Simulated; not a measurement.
What r²SCAN and CCSD(T) cost for C6H6BrF

C6H6BrF (SMILES FC1=CC=CCC1Br) has 14 atoms, and is taken here as neutral and with spin multiplicity 1. A run at the CCSD(T)/def2-SVP level (160 basis functions) needed 3.2 min, on 2 threads of an Intel Xeon at 2.5 GHz (Skylake/Cascade Lake). Every run below took under five minutes.

Neighbour distances: C–Br 2.00 Å, C–F 1.33 Å, C–C 1.34 to 1.52 Å, C–H 1.09 to 1.11 Å. Single points, run with an electronic-structure code. Each one ran with 2 threads of an Intel Xeon at 2.5 GHz (Skylake/Cascade Lake).

Method   Basis                       Energy (hartree)  Correlation energy (hartree)  Wall time  Notes
MP2      def2-TZVPP (349 functions)  −2904.13178       −1.48557                      54 s       16 frozen orbitals
CCSD(T)  def2-SVP (160 functions)    −2903.25185       −1.29935                      3.2 min    16 frozen orbitals

No ratio is drawn from the two times, since the runs differ in settings.

Another geometry was used too. Neighbour distances: C–Br 2.02 Å, C–F 1.35 Å, C–C 1.33 to 1.52 Å, C–H 1.08 to 1.10 Å. Single point, computed with an electronic-structure code. Settings: def2-SVP (160 functions); no search from other starts. r²SCAN-D4 took 9.0 s on 2 threads of an Intel Xeon at 2.5 GHz (Skylake/Cascade Lake). Result: energy −2905.47261 hartree, HOMO–LUMO gap 3.48 eV.

The CCSD(T)/def2-SVP run was launched with:
    dft run input.yaml --threads 2 --pin off --max-ram 5220MiB --events-out events.jsonl --progress --plain --runs-dir runs

Times are wall-clock times, each measured once on a shared host, where other jobs can slow it. The program was a development build of December 2026, and later builds may differ in speed. Unless noted, its times include a search for a lower state from other starts. The results hold for the settings shown, and need not be converged.
